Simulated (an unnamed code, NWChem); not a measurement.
# Timings for CH7AlGe: HF, CCSD(T) and more

CH7AlGe (SMILES [AlH2][CH2][GeH3]) has 10 atoms, and is taken here as neutral and with spin multiplicity 1.

Neighbour distances include: Ge–C 1.96 Å, Al–C 1.94 Å, Ge–H 1.54 Å, Al–H 1.59 Å. Single points with forces, run with NWChem 7.3.0. Each one ran with 1 thread of an Intel Xeon Platinum 8375C (Ice Lake).
- HF (3-21G, 58 functions): 5.4 s; energy −2347.61906 hartree, HOMO–LUMO gap 12.04 eV, dipole 0.87 D
- B3LYP (6-31G*, 83 functions; Cartesian functions): 56 s; energy −2361.49679 hartree, HOMO–LUMO gap 6.07 eV, dipole 0.95 D

No cost ratio is given, since the runs differ in settings.

Another geometry was used too. Neighbour distances include: Ge–C 1.96 Å, Al–C 1.95 Å, Ge–H 1.54 Å, Al–H 1.59 Å. Single point, run with the unnamed code. Settings: def2-TZVP (158 functions), CCSD(T) (15 frozen orbitals), on 2 threads of an Arm Neoverse N1. Result: energy −2359.80071 hartree, correlation energy −0.56997 hartree.

The CCSD(T)/def2-TZVP run was launched with `dft run input.yaml --threads 2 --pin off --max-ram 4350MiB --events-out events.jsonl --progress --plain --runs-dir runs`.

Each time is the wall time of a single run on a host shared with other jobs, which makes it rough. The unnamed code was a development build of December 2026. The results hold for the settings shown, and need not be converged.
